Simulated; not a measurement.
# How long does r²SCAN take for BSiPH3?

BSiPH3 has 6 atoms, and is taken here with a charge of +1 and with spin multiplicity 1. A run at the r²SCAN-D4/def2-SVP level (65 basis functions) needed 0.62 s, on 2 threads of an Intel Xeon Platinum 8375C (Ice Lake). Every run below took under ten seconds.

Neighbour distances: B–P 1.75 Å, B–Si 1.96 Å, P–H 1.37 to 1.38 Å, B–H 1.17 Å. Single points, computed with an electronic-structure code. Hardware for each run: 2 threads of an Intel Xeon Platinum 8375C (Ice Lake).
- r²SCAN-D4 (def2-SVP, 65 functions; no search from other starts): 0.62 s; energy −656.82230 hartree, HOMO–LUMO gap 2.02 eV
- HF (STO-3G, 26 functions): 0.10 s; energy −648.37203 hartree

No ratio is drawn from the two times, since the runs differ in settings.

The r²SCAN-D4/def2-SVP run was launched with `dft run input.yaml --threads 2 --pin off --max-ram 4350MiB --events-out events.jsonl --progress --plain --runs-dir runs`.

Each time is the wall time of a single run on a shared host, where other jobs can slow it. The program was a development build of December 2026, and later builds may differ in speed. Unless noted, its times include a search for a lower state from other starts. Results belong to these settings; their convergence is not shown here.
